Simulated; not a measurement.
# The cost of calculations on In6Sb6H18

In6Sb6H18 has 30 atoms, and is taken here with a charge of +1 and with spin multiplicity 2. A run at the PBE0-D4/def2-TZVP level (708 basis functions) needed 26 s, on one NVIDIA H100 GPU and 2 threads of an AMD EPYC 7R13 (Zen 3). Every run below took under a minute.

Neighbour distances: In–Sb 2.81 to 2.91 Å, Sb–H 1.72 Å, In–H 1.74 to 1.75 Å. Single points, computed with an electronic-structure code. Settings: def2-TZVP (708 functions); unrestricted; no search from other starts; density fitting; core potential. Each run used one NVIDIA H100 GPU and 2 threads of an AMD EPYC 7R13 (Zen 3).
- PBE-D4 (started from an earlier run): 24 s; energy −2593.06349 hartree
- PBE0-D4: 26 s; energy −2593.13867 hartree
- r²SCANh-D4 (started from an earlier run): 26 s; energy −2593.90748 hartree

No ratio to PBE-D4 is drawn for PBE0-D4 or r²SCANh-D4, because of different settings or a start from an earlier run. A busy host probably lengthened the runs of PBE-D4 and PBE0-D4.

The PBE0-D4 run was launched with `dft run in.yaml --threads 2 --pin off --events-out ev --progress --plain --max-ram 32768MiB --backend cuda --devices 0, --max-vram 18GiB`.

Times are wall-clock times, each measured once on a host shared with other jobs, which makes it rough. Other jobs may have used the GPU too. The program was a development build of December 2026, and later builds may differ in speed. Results belong to these settings; their convergence is not shown here.
